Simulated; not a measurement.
C2H3NOSe: results and run times by method

C2H3NOSe (SMILES CN=C=[Se]=O) has 8 atoms, and is taken here as neutral and with spin multiplicity 1. A run at the r²SCAN-D4/def2-SVP level (103 basis functions) took 0.60 s, on 2 threads of an AMD EPYC 9R45 (Zen 5).

Neighbour distances: Se–O 1.62 Å, C–Se 1.77 Å, C–N 1.20 to 1.41 Å, C–H 1.09 Å. Single points, computed with an electronic-structure code. Hardware for each run: 2 threads of an AMD EPYC 9R45 (Zen 5).

Method     Basis                     Energy (hartree)  Wall time  Notes
r²SCAN-D4  def2-SVP (103 functions)  −2608.85784       0.60 s     no search from other starts
HF         STO-3G (41 functions)     −2577.44285       0.12 s

No ratio is drawn from the two times, since the runs differ in settings.

The r²SCAN-D4/def2-SVP run was launched with:
    dft run input.yaml --threads 2 --pin off --max-ram 4350MiB --events-out events.jsonl --progress --plain --runs-dir runs

Each time is the wall time of a single run on a host shared with other jobs, which makes it rough. The program was a development build of December 2026, and later builds may differ in speed. Unless noted, its times include a search for a lower state from other starts. Results belong to these settings; their convergence is not shown here.
